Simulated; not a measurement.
# W23HSe48: results and run times by method

The system is a supercell of composition W23HSe48 with a charge of −2 per cell. A run at the HSE06 level (72 atoms, 1×1×1 shifted k mesh) took 3.1 min, on one NVIDIA H100 GPU and 4 threads of an AMD EPYC 7R13 (Zen 3), building on an earlier run. Every run below took under five minutes.

Cell: 72 atoms, edges of 11.258, 11.258 and 12.826 Å, angles of 90°, 90° and 120°, 19.55 Å³ per atom. Single points with forces, computed with an electronic-structure code. Settings: spin-polarised; total moment held. Each run used one NVIDIA H100 GPU and 4 threads of an AMD EPYC 7R13 (Zen 3).
- PBE (plane waves to 420 eV with PAW (an earlier set); 2×2×2 shifted mesh; started from an earlier run; also populations, field gradients and analysis of states): 42 s; gap 0.11 eV, largest force 0.203 eV/Å, net moment 1.00 μB
- r²SCAN (plane waves to 500 eV with PAW (an earlier set); 2×2×2 shifted mesh): 33 s; gap 0.24 eV, largest force 0.431 eV/Å, net moment 1.00 μB
- HSE06 (plane waves to 420 eV with PAW (an earlier set); 1×1×1 shifted mesh; started from an earlier run; also populations, field gradients and analysis of states): 3.1 min; largest force 0.582 eV/Å

No ratio to PBE is drawn for r²SCAN or HSE06, since the runs differ in settings. At one k point in this cell, the results of HSE06 may be off.

Times are wall-clock times, each measured once on a host shared with other jobs, which makes it rough. Other jobs may have used the GPU too. The times of the program are those of a development build of December 2026. With spin, its times can include a search for a lower state. Gaps lie between the cell's highest filled and lowest empty level on the k mesh. Some runs may not have reached the lowest state. The results hold for the settings shown, and need not be converged.
